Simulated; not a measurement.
# What PBE and CCSD(T) cost for C3H5Al

C3H5Al has 9 atoms, and is taken here as neutral and with spin multiplicity 1. A run at the CCSD(T)/def2-TZVPP level (205 basis functions) needed 33 s, on 2 threads of an Intel Xeon Platinum 8488C (Sapphire Rapids).

Neighbour distances: Al–C 1.95 Å, C–C 1.22 to 1.45 Å, C–H 1.09 Å, H–H 0.75 Å. No bond of normal length joins C3H3Al and H2, which come within 2.96 Å. Single points, computed with an electronic-structure code. Settings: def2-TZVPP (205 functions). Each one ran with 2 threads of an Intel Xeon Platinum 8488C (Sapphire Rapids).
- PBE-D4: 1.4 s; energy −359.40723 hartree
- r²SCAN-D4: 2.2 s; energy −359.59513 hartree
- B3LYP-D4: 1.8 s; energy −359.74700 hartree
- PBE0-D4: 2.0 s; energy −359.43922 hartree, HOMO–LUMO gap 4.49 eV
- ωB97M-V: 4.9 s; energy −359.62763 hartree
- CCSD(T) (8 frozen orbitals): 33 s; energy −359.00561 hartree, correlation energy −0.61806 hartree

On like hardware and at like settings, r²SCAN-D4 took about 1.6 times as long as PBE-D4, ωB97M-V about 3.4 times and CCSD(T) about 22 times.

The CCSD(T) run was launched with `dft run in.yaml --threads 2 --pin off --events-out ev --progress --plain --max-ram 4352MiB`.

Times are wall-clock times, each measured once on a shared host, where other jobs can slow it. The times of the program are those of a development build of December 2026. Unless noted, its times include a search for a lower state from other starts. The results hold for the settings shown, and need not be converged.
